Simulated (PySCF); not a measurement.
PbHO2 at 2 levels of theory: results, times and hardware

PbHO2 has 4 atoms, and is taken here with a charge of −1 and with spin multiplicity 1. A run at the ωB97X level (59 basis functions) finished in 2.1 s in PySCF, on 2 threads of an Intel Xeon Platinum 8375C (Ice Lake), building on an earlier run.

Neighbour distances: Pb–O 1.98 to 2.22 Å, O–H 0.97 Å. Single points with forces, run with PySCF 2.14.0. Settings: Pb def2-SVP with ECP60, O def2-SVP, H def2-SVP (59 functions); density fitting; started from an earlier run. Hardware for each run: 2 threads of an Intel Xeon Platinum 8375C (Ice Lake).

Method  Energy (hartree)  HOMO–LUMO gap (eV)  Wall time
HF      −341.95939        9.47                0.70 s
ωB97X   −343.78830        8.11                2.1 s

No ratio is drawn from the two times, because of a start from an earlier run.

The ωB97X run was launched with:
    OMP_NUM_THREADS=2 python run.py

Each time is the wall time of a single run on a shared host, where other jobs can slow it. The results hold for the settings shown, and need not be converged.
